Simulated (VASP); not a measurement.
# How long does r²SCAN take for Ca4Ta4O4?

The system is an interface cell of composition Ca4Ta4O4. A run at the r²SCAN+rVV10 level (12 atoms, 12×12×1 k mesh) needed 3.4 h in VASP, with 1 MPI rank on an Intel Xeon.

Starting cell: 12 atoms, edges of 3.336, 3.336 and 26.190 Å, angles of 90°. Relaxation of the atoms, run with VASP 6.6.1. Settings: plane waves to 520 eV with PAW (Ca_sv, O, Ta_pv); a 10×10×1 k mesh; no spin polarisation. LDA took 70 min with 4 MPI ranks on an Intel Xeon Platinum 8175M (Skylake). Result: no gap.

Another structure of this composition: 12 atoms, edges of 3.380, 3.380 and 26.838 Å, angles of 90°. Single point with forces, stress and fields on a grid, computed with VASP 6.6.1. Settings: plane waves to 580 eV with PAW (Ca_sv, O, Ta_pv); a 12×12×1 k mesh; no spin polarisation. r²SCAN+rVV10 took 3.4 h with 1 MPI rank on an Intel Xeon. Result: no gap, largest force 0.076 eV/Å.

The time of r²SCAN+rVV10 includes a first step with PBE, which took 92 min.

Each step of the r²SCAN+rVV10 run was launched with `mpirun -np 1 vasp_std > vasp.out`.

Times are wall-clock times, each measured once on a shared host, where other jobs can slow it. Results belong to these settings; their convergence is not shown here.
